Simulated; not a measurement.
# HfPd2 at 2 levels of theory: results, times and hardware

The system is a crystal of composition HfPd2. A relaxation of cell and atoms at the r²SCAN level (6 atoms, 6×6×6 k mesh) took 97 s, on 1 thread of an Arm Neoverse V1. Every run below took under five minutes.

Starting cell: 6 atoms, space group Fd-3m, edges of 5.087 Å, angles of 60°, 15.51 Å³ per atom. Relaxation of cell and atoms, run with an electronic-structure code. Settings: plane waves to 500 eV with PAW; a 6×6×6 k mesh; no spin polarisation. r²SCAN took 97 s on 1 thread of an Arm Neoverse V1. Result: relaxed volume 16.98 Å³/atom, no gap.

Starting cell: 6 atoms, space group Fd-3m, edges of 5.231 Å, angles of 60°, 16.87 Å³ per atom. Relaxation of cell and atoms, computed with an electronic-structure code. Settings: plane waves to 420 eV with PAW; a 4×4×4 k mesh; no spin polarisation. PBE took 19 s on 1 thread of an Arm Neoverse V1. Result: relaxed volume 17.36 Å³/atom, no gap.

The r²SCAN run was launched with `dft run input.yaml --threads 1 --pin off --max-ram 2560MiB --backend cpu --events-out ev --progress --plain --runs-dir out`.

Times are wall-clock times, each measured once on a shared host, where other jobs can slow it. The times of the program are those of a development build of December 2026. Results belong to these settings; their convergence is not shown here.
